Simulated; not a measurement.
# The cost of calculations on C2H6AlLiO

C2H6AlLiO has 11 atoms, and is taken here as neutral and with spin multiplicity 1. A run at the r²SCAN-D4/def2-SVP level (99 basis functions) took 2.1 s, on 2 threads of an Arm Neoverse V1. Every run below took under ten seconds.

Neighbour distances include: Al–O 1.76 Å, Al–C 2.00 Å, C–O 1.52 Å, C–C 1.51 Å. Single points, run with an electronic-structure code. Each run used 2 threads of an Arm Neoverse V1.

| Method | Basis | Energy (hartree) | Wall time | Notes |
| --- | --- | --- | --- | --- |
| r²SCAN-D4 | def2-SVP (99 functions) | −404.70131 | 2.1 s | no search from other starts |
| HF | STO-3G (35 functions) | −398.51983 | 0.14 s |  |

No cost ratio is given, since the runs differ in settings.

The r²SCAN-D4/def2-SVP run was launched with `dft run input.yaml --threads 2 --pin off --max-ram 4350MiB --events-out events.jsonl --progress --plain --runs-dir runs`.

Times are wall-clock times, each measured once on a host shared with other jobs, which makes it rough. The program was a development build of December 2026, and later builds may differ in speed. Unless noted, its times include a search for a lower state from other starts. The results hold for the settings shown, and need not be converged.
